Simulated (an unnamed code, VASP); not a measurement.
# Tl2S at 2 levels of theory: results, times and hardware

The system is a crystal of composition Tl2S. A relaxation of cell and atoms at the r²SCAN+rVV10 level (3 atoms, 12×12×4 k mesh) needed 79 min in VASP, with 1 MPI rank on an Intel Xeon.

Starting cell: 3 atoms, space group P-6m2, edges of 3.896, 3.896 and 7.979 Å, angles of 90°, 90° and 120°, 34.96 Å³ per atom. Relaxation of cell and atoms, run with VASP 6.6.1. Settings: plane waves to 550 eV with PAW (S, Tl_d); a 12×12×4 k mesh; no spin polarisation. r²SCAN+rVV10 took 79 min with 1 MPI rank on an Intel Xeon. Result: relaxed volume 33.49 Å³/atom, gap 0.91 eV.

The time of r²SCAN+rVV10 includes a first relaxation with PBE, which took 5.6 min.

Starting cell: 6 atoms, space group P-6m2, edges of 4.946, 4.946 and 8.035 Å, angles of 90°, 90° and 120°, 28.37 Å³ per atom. Relaxation of cell and atoms, run with the unnamed code. Settings: plane waves to 420 eV with PAW; a 3×3×2 k mesh; no spin polarisation. PBE result: relaxed volume 35.56 Å³/atom, no gap.

Each step of the r²SCAN+rVV10 run was launched with `mpirun -np 1 vasp_std > vasp.out`.

Each time is the wall time of a single run on a host shared with other jobs, which makes it rough. The unnamed code was a development build of December 2026. Gaps are read on the k mesh, which can miss the band edges. The 3×3×2 mesh is coarse, and a denser one would cost more. The results hold for the settings shown, and need not be converged.
